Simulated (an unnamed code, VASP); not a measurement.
# B2O3: PBEsol and r²SCAN

The system is a crystal of composition B2O3. A relaxation of cell and atoms at the r²SCAN+rVV10 level (10 atoms, 6×6×6 k mesh) finished in 31 s in the unnamed code, on 4 threads of an AMD EPYC 9R45 (Zen 5).

Starting cell: 10 atoms, space group Cc, edges of 4.549, 4.549 and 4.760 Å, angles of 117.2°, 117.2° and 59.2°, 7.20 Å³ per atom. Relaxation of cell and atoms, computed with the unnamed code. Settings: plane waves to 500 eV with PAW; a 6×6×6 k mesh; no spin polarisation. r²SCAN+rVV10 took 31 s on 4 threads of an AMD EPYC 9R45 (Zen 5). Result: relaxed volume 7.12 Å³/atom, gap 8.56 eV.

The cell is the same as at the start above. Single point with forces and stress, run with VASP 6.6.1. Settings: plane waves to 600 eV with PAW (B, O); a 6×6×6 k mesh; no spin polarisation; PBEsol. Result: gap 7.62 eV, pressure 0.4 GPa, largest force 0.071 eV/Å.

The r²SCAN+rVV10 run was launched with `dft run input.yaml --threads 4 --pin off --max-ram 4608MiB --backend cpu --events-out ev --progress --plain --runs-dir out`.

Times are wall-clock times, each measured once on a shared host, where other jobs can slow it. The times of the unnamed code are those of a development build of December 2026. Gaps are read on the k mesh, which can miss the band edges. Results belong to these settings; their convergence is not shown here.
